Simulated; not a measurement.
# Timings for C2H6AlFSi: HF and r²SCAN

C2H6AlFSi has 11 atoms, and is taken here as neutral and with spin multiplicity 1. A run at the r²SCAN-D4/def2-SVP level (108 basis functions) needed 2.2 s, on 2 threads of an Arm Neoverse V2. Every run below took under ten seconds.

Neighbour distances include: Al–Si 2.49 Å, Al–F 1.66 Å, Si–C 1.86 Å, C–C 1.21 Å. No bond of normal length joins C2H4AlFSi, H and H, which come within 0.82 Å. Single points, computed with an electronic-structure code. Each run used 2 threads of an Arm Neoverse V2.

| Method | Basis | Energy (hartree) | Wall time | Notes |
| --- | --- | --- | --- | --- |
| r²SCAN-D4 | def2-SVP (108 functions) | −711.02655 | 2.2 s | no search from other starts |
| HF | STO-3G (39 functions) | −700.77175 | 0.22 s |  |

No ratio is drawn from the two times, since the runs differ in settings.

The r²SCAN-D4/def2-SVP run was launched with `dft run input.yaml --threads 2 --pin off --max-ram 4350MiB --events-out events.jsonl --progress --plain --runs-dir runs`.

Times are wall-clock times, each measured once on a host shared with other jobs, which makes it rough. The program was a development build of December 2026, and later builds may differ in speed. Unless noted, its times include a search for a lower state from other starts. Results belong to these settings; their convergence is not shown here.
